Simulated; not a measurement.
# How long does CCSD(T) take for C4H5FN2S?

C4H5FN2S (SMILES CNc1scnc1F) has 13 atoms, and is taken here as neutral and with spin multiplicity 1. A run at the CCSD(T)/def2-SVP level (141 basis functions) took 17 s, on 4 threads of an Intel Xeon Platinum 8375C (Ice Lake). Every run below took under a minute.

Neighbour distances include: C–S 1.75 to 1.76 Å, C–F 1.35 Å, C–N 1.31 to 1.45 Å, C–C 1.39 Å. Single points, run with an electronic-structure code. Each run used 4 threads of an Intel Xeon Platinum 8375C (Ice Lake).
- MP2 (def2-TZVPP, 329 functions; 12 frozen orbitals): 7.5 s; energy −761.83109 hartree, correlation energy −1.47481 hartree
- CCSD(T) (def2-SVP, 141 functions; 12 frozen orbitals): 17 s; energy −761.05838 hartree, correlation energy −1.26464 hartree

No ratio is drawn from the two times, since the runs differ in settings.

Another geometry was used too. Neighbour distances include: C–S 1.73 to 1.75 Å, C–F 1.34 Å, C–N 1.28 to 1.44 Å, C–C 1.38 Å. Single point, run with an electronic-structure code. Settings: def2-SVP (141 functions); no search from other starts. r²SCAN-D4 took 1.4 s on 4 threads of an Intel Xeon Platinum 8375C (Ice Lake). Result: energy −762.33596 hartree.

The CCSD(T)/def2-SVP run was launched with `dft run input.yaml --threads 4 --pin off --max-ram 7830MiB --events-out events.jsonl --progress --plain --runs-dir runs`.

Times are wall-clock times, each measured once on a shared host, where other jobs can slow it. The program was a development build of December 2026, and later builds may differ in speed. Unless noted, its times include a search for a lower state from other starts. Results belong to these settings; their convergence is not shown here.
